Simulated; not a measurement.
# What r²SCAN and HSE06 cost for CuSi47C48

The system is a supercell of composition CuSi47C48 with a charge of +1 per cell. A run at the HSE06 level (96 atoms, 1×1×1 shifted k mesh) finished in 29 s, on one NVIDIA GB300 GPU and 8 threads of an Arm Neoverse V2. Every run below took under a minute.

Cell: 96 atoms, edges of 9.234, 10.663 and 10.076 Å, angles of 90°, 10.33 Å³ per atom. Single points with forces, populations and analysis of states, computed with an electronic-structure code. Settings: a 1×1×1 shifted k mesh; no spin polarisation; symmetry off. Each run used one NVIDIA GB300 GPU and 8 threads of an Arm Neoverse V2.
- r²SCAN (plane waves to 500 eV with PAW): 5.2 s; gap 0.15 eV, largest force 0.206 eV/Å
- HSE06 (plane waves to 420 eV with PAW): 29 s; largest force 0.284 eV/Å

No cost ratio is given, since the runs differ in settings. At one k point in this cell, the results of HSE06 may be off.

The HSE06 run was launched with `dft run in.yaml --threads 8 --pin off --max-ram 118750MiB --runs-dir r --events-out ev --progress --plain --backend cuda --devices 0,`.

Times are wall-clock times, each measured once on a shared host, where other jobs can slow it. Other jobs may have used the GPU too. The program was a development build of December 2026, and later builds may differ in speed. Gaps lie between the cell's highest filled and lowest empty level on the k mesh. Results belong to these settings; their convergence is not shown here.
